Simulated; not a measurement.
Timings for Be4O4: PBE, PBE0 and more

Be4O4 has 8 atoms, and is taken here with a charge of +1 and with spin multiplicity 2. A run at the PBE0-D4/def2-TZVP level (200 basis functions) took 13 s, on 4 threads of an Arm Neoverse V1, building on an earlier run. Every run below took under a minute.

Neighbour distances: Be–O 1.62 Å, Be–Be 2.08 Å. Single points, computed with an electronic-structure code. Settings: def2-TZVP (200 functions); unrestricted; no search from other starts; started from an earlier run. Hardware for each run: 4 threads of an Arm Neoverse V1.

Method     Energy (hartree)  Wall time
PBE-D4     −359.63854        4.4 s
r²SCAN-D4  −359.88992        11 s
PBE0-D4    −359.62900        13 s

No ratio to PBE-D4 is drawn for r²SCAN-D4 or PBE0-D4, because of a start from an earlier run.

The PBE0-D4 run was launched with:
    dft run in.yaml --threads 4 --pin off --events-out ev --progress --plain --max-ram 3916MiB

Times are wall-clock times, each measured once on a host shared with other jobs, which makes it rough. The times of the program are those of a development build of December 2026. The results hold for the settings shown, and need not be converged.
